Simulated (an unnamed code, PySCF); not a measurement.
# What BLYP and CCSD(T) cost for C2H6AuN

C2H6AuN (SMILES C[N](C)[Au]) has 10 atoms, and is taken here as neutral and with spin multiplicity 1. A run at the CCSD(T)/def2-TZVPP level (233 basis functions) finished in 3.6 min in the unnamed code, on 4 threads of an Arm Neoverse V1.

Neighbour distances: Au–N 1.99 Å, C–N 1.45 Å, C–H 1.09 to 1.10 Å. Single points, run with the unnamed code. Settings: core potential. Each one ran with 4 threads of an Arm Neoverse V1.

| Method | Basis | Energy (hartree) | Correlation energy (hartree) | HOMO–LUMO gap (eV) | Dipole (D) | Wall time | Notes |
| --- | --- | --- | --- | --- | --- | --- | --- |
| BLYP-D4 | def2-TZVPP (233 functions) | −270.26322 | – | 1.51 | – | 2.2 s |  |
| revPBE-D4 | def2-TZVPP (233 functions) | −270.39516 | – | 1.58 | – | 1.9 s |  |
| B97M-V | def2-TZVPP (233 functions) | −270.29817 | – | 1.84 | – | 9.0 s |  |
| r²SCAN-D4 | def2-TZVPP (233 functions) | −270.30060 | – | 1.92 | 0.82 | 4.6 s | also forces |
| HSE06-D4 | def2-TZVPP (233 functions) | −270.14672 | – | 2.69 | – | 2.8 s |  |
| PBE0-D4 | def2-TZVPP (233 functions) | −270.15506 | – | 3.44 | – | 2.6 s |  |
| ωB97X-V | def2-TZVPP (233 functions) | −270.23468 | – | 7.41 | – | 8.0 s |  |
| PBE-QIDH | def2-TZVPP (233 functions) | −270.00688 | – | – | – | 6.5 s | 3 frozen orbitals |
| MP2 | def2-QZVPP (439 functions) | −269.78238 | −1.31821 | – | – | 22 s | 3 frozen orbitals |
| RPA@PBE | def2-TZVPP (233 functions) | −270.15660 | −1.75931 | – | – | 6.5 s | 3 frozen orbitals |
| CCSD(T) | def2-TZVPP (233 functions) | −269.68878 | −1.23226 | – | – | 3.6 min | 3 frozen orbitals |

At the same numerical settings on the same kind of machine, PBE-QIDH/def2-TZVPP took about 2.9 times as long as BLYP-D4/def2-TZVPP, RPA@PBE/def2-TZVPP about 2.9 times and CCSD(T)/def2-TZVPP about 98 times. No ratio to BLYP-D4/def2-TZVPP is drawn for r²SCAN-D4/def2-TZVPP or MP2/def2-QZVPP, since the runs differ in settings.

Neighbour distances: Au–N 1.99 Å, C–N 1.45 Å, C–H 1.09 to 1.10 Å. Single points with forces, run with PySCF 2.14.0. Settings: core potential. Each run used 1 thread of an Intel Xeon at 2.5 GHz (Skylake/Cascade Lake).

| Method | Basis | Energy (hartree) | Correlation energy (hartree) | HOMO–LUMO gap (eV) | Dipole (D) | Notes |
| --- | --- | --- | --- | --- | --- | --- |
| SVWN5 | def2-TZVP (169 functions) | −268.93305 | – | 1.41 | 1.12 |  |
| TPSS | def2-SVP (104 functions) | −270.16175 | – | 1.72 | 0.91 |  |
| HF | def2-SVP (104 functions) | −268.29887 | – | 8.60 | 2.56 |  |
| PBE0 | def2-TZVP (169 functions) | −270.14538 | – | 3.41 | 0.84 |  |
| MP2 | def2-TZVP (169 functions) | −269.45163 | −0.99823 | – | – | 3 frozen orbitals |

The CCSD(T)/def2-TZVPP run was launched with `dft run in.yaml --threads 4 --pin off --events-out ev --progress --plain --max-ram 10444MiB`.

Each time is the wall time of a single run on a shared host, where other jobs can slow it. The times of the unnamed code are those of a development build of December 2026. Unless noted, its times include a search for a lower state from other starts. Results belong to these settings; their convergence is not shown here.
